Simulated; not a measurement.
The cost of calculations on CHBrSi

CHBrSi has 4 atoms, and is taken here as neutral and with spin multiplicity 1. A run at the CCSD(T)/def2-TZVPP level (135 basis functions) took 17 s, on 2 threads of an Arm Neoverse V2. Every run below took under a minute.

Neighbour distances: Si–Br 2.19 Å, Si–C 1.78 Å, Si–H 1.48 Å. Single points, computed with an electronic-structure code. Settings: def2-TZVPP (135 functions). Each one ran with 2 threads of an Arm Neoverse V2.

Method     Energy (hartree)  Correlation energy (hartree)  HOMO–LUMO gap (eV)  Wall time  Notes
PBE-D4     −2901.61384       –                             –                   1.4 s
r²SCAN-D4  −2902.12688       –                             –                   2.9 s
B3LYP-D4   −2902.25172       –                             –                   1.6 s
PBE0-D4    −2901.72551       –                             2.65                1.5 s
ωB97M-V    −2902.01993       –                             –                   8.0 s
CCSD(T)    −2900.21709       −0.56426                      –                   17 s       15 frozen orbitals

With matching settings and hardware, r²SCAN-D4 took about 2.2 times as long as PBE-D4, ωB97M-V about 5.9 times and CCSD(T) about 12 times.

The CCSD(T) run was launched with:
    dft run in.yaml --threads 2 --pin off --events-out ev --progress --plain --max-ram 4352MiB

Times are wall-clock times, each measured once on a host shared with other jobs, which makes it rough. The times of the program are those of a development build of December 2026. Unless noted, its times include a search for a lower state from other starts. Results belong to these settings; their convergence is not shown here.
